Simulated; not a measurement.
# How long does r²SCAN take for C5H7ClN2?

C5H7ClN2 (SMILES CCn1ccc(Cl)n1) has 15 atoms, and is taken here as neutral and with spin multiplicity 1. A run at the r²SCAN-D4/def2-SVP level (151 basis functions) took 2.1 s, on 4 threads of an Arm Neoverse V2.

Neighbour distances include: C–Cl 1.70 Å, N–N 1.33 Å, C–N 1.32 to 1.44 Å, C–C 1.38 to 1.53 Å. Single points, computed with an electronic-structure code. Each one ran with 4 threads of an Arm Neoverse V2.
- r²SCAN-D4 (def2-SVP, 151 functions; no search from other starts): 2.1 s; energy −763.85971 hartree
- HF (STO-3G, 51 functions): 0.18 s; energy −753.13573 hartree

No ratio is drawn from the two times, since the runs differ in settings.

The r²SCAN-D4/def2-SVP run was launched with `dft run input.yaml --threads 4 --pin off --max-ram 7830MiB --events-out events.jsonl --progress --plain --runs-dir runs`.

Each time is the wall time of a single run on a host shared with other jobs, which makes it rough. The program was a development build of December 2026, and later builds may differ in speed. Unless noted, its times include a search for a lower state from other starts. The results hold for the settings shown, and need not be converged.
